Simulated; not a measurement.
# What PBE and PBE0 cost for Na4Li

Na4Li has 5 atoms, and is taken here with a charge of −1 and with spin multiplicity 1. A run at the PBE0/def2-TZVPD level (157 basis functions) needed 2.3 s, on 4 threads of an Arm Neoverse V2, building on an earlier run.

Neighbour distances: Na–Na 3.43 to 3.60 Å, Na–Li 3.18 to 3.20 Å. Single points, run with an electronic-structure code. Settings: def2-TZVPD (157 functions); no search from other starts; started from an earlier run. Each run used 4 threads of an Arm Neoverse V2.

| Method | Energy (hartree) | HOMO–LUMO gap (eV) | Wall time |
| --- | --- | --- | --- |
| PBE | −656.24656 | 0.57 | 1.9 s |
| r²SCAN | −656.58395 | 0.61 | 4.3 s |
| PBE0 | −656.30128 | 1.25 | 2.3 s |

No ratio to PBE is drawn for r²SCAN or PBE0, because of a start from an earlier run. The highest filled level lies above zero in at least one run, where the extra charge is then held only by the finite basis.

The PBE0 run was launched with `dft run in.yaml --threads 4 --pin off --events-out ev --progress --plain --max-ram 3916MiB`.

Times are wall-clock times, each measured once on a shared host, where other jobs can slow it. The times of the program are those of a development build of December 2026. The results hold for the settings shown, and need not be converged.
